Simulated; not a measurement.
# C4H9FOSi: results and run times by method

C4H9FOSi (SMILES FC1COCC1[SiH3]) has 16 atoms, and is taken here as neutral and with spin multiplicity 1. A run at the CCSD(T)/def2-SVP level (147 basis functions) needed 95 s, on 2 threads of an Intel Xeon at 2.5 GHz (Skylake/Cascade Lake). Every run below took under five minutes.

Neighbour distances include: Si–C 1.90 Å, C–F 1.39 Å, C–O 1.41 Å, C–C 1.52 to 1.53 Å. Single points, computed with an electronic-structure code. Hardware for each run: 2 threads of an Intel Xeon at 2.5 GHz (Skylake/Cascade Lake).
- MP2 (def2-TZVPP, 354 functions; 11 frozen orbitals): 40 s; energy −621.34858 hartree, correlation energy −1.27984 hartree
- CCSD(T) (def2-SVP, 147 functions; 11 frozen orbitals): 95 s; energy −620.69511 hartree, correlation energy −1.11534 hartree

No cost ratio is given, since the runs differ in settings.

Another geometry was used too. Neighbour distances include: Si–C 1.91 Å, C–F 1.39 Å, C–O 1.41 Å, C–C 1.52 to 1.54 Å. Single point, run with an electronic-structure code. Settings: def2-SVP (147 functions); no search from other starts. r²SCAN-D4 took 5.7 s on 2 threads of an Intel Xeon at 2.5 GHz (Skylake/Cascade Lake). Result: energy −621.82965 hartree, HOMO–LUMO gap 6.59 eV.

The CCSD(T)/def2-SVP run was launched with `dft run input.yaml --threads 2 --pin off --max-ram 5220MiB --events-out events.jsonl --progress --plain --runs-dir runs`.

Each time is the wall time of a single run on a shared host, where other jobs can slow it. The program was a development build of December 2026, and later builds may differ in speed. Unless noted, its times include a search for a lower state from other starts. Results belong to these settings; their convergence is not shown here.
